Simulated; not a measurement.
# How long does CCSD(T) take for CH7Ge2NSi?

CH7Ge2NSi (SMILES N#C[SiH]([GeH3])[GeH3]) has 12 atoms, and is taken here as neutral and with spin multiplicity 1. A run at the CCSD(T)/def2-SVP level (145 basis functions) needed 49 s, on 2 threads of an Arm Neoverse V2.

Neighbour distances include: Ge–Si 2.40 Å, Si–C 1.86 Å, C–N 1.18 Å, Ge–H 1.55 Å. Single points, run with an electronic-structure code. Hardware for each run: 2 threads of an Arm Neoverse V2.

| Method | Basis | Energy (hartree) | Correlation energy (hartree) | Wall time | Notes |
| --- | --- | --- | --- | --- | --- |
| MP2 | def2-TZVPP (298 functions) | −4537.08923 | −0.98546 | 16 s | 25 frozen orbitals |
| CCSD(T) | def2-SVP (145 functions) | −4536.28046 | −0.91794 | 49 s | 25 frozen orbitals |

No cost ratio is given, since the runs differ in settings.

Another geometry was used too. Neighbour distances include: Ge–Si 2.35 Å, Si–C 1.87 Å, C–N 1.15 Å, Ge–H 1.50 Å. Single point, computed with an electronic-structure code. Settings: def2-SVP (145 functions); no search from other starts. r²SCAN-D4 took 3.9 s on 2 threads of an Arm Neoverse V2. Result: energy −4539.77023 hartree, HOMO–LUMO gap 6.42 eV.

The CCSD(T)/def2-SVP run was launched with `dft run input.yaml --threads 2 --pin off --max-ram 5220MiB --events-out events.jsonl --progress --plain --runs-dir runs`.

Each time is the wall time of a single run on a shared host, where other jobs can slow it. The times of the program are those of a development build of December 2026. Unless noted, its times include a search for a lower state from other starts. The results hold for the settings shown, and need not be converged.
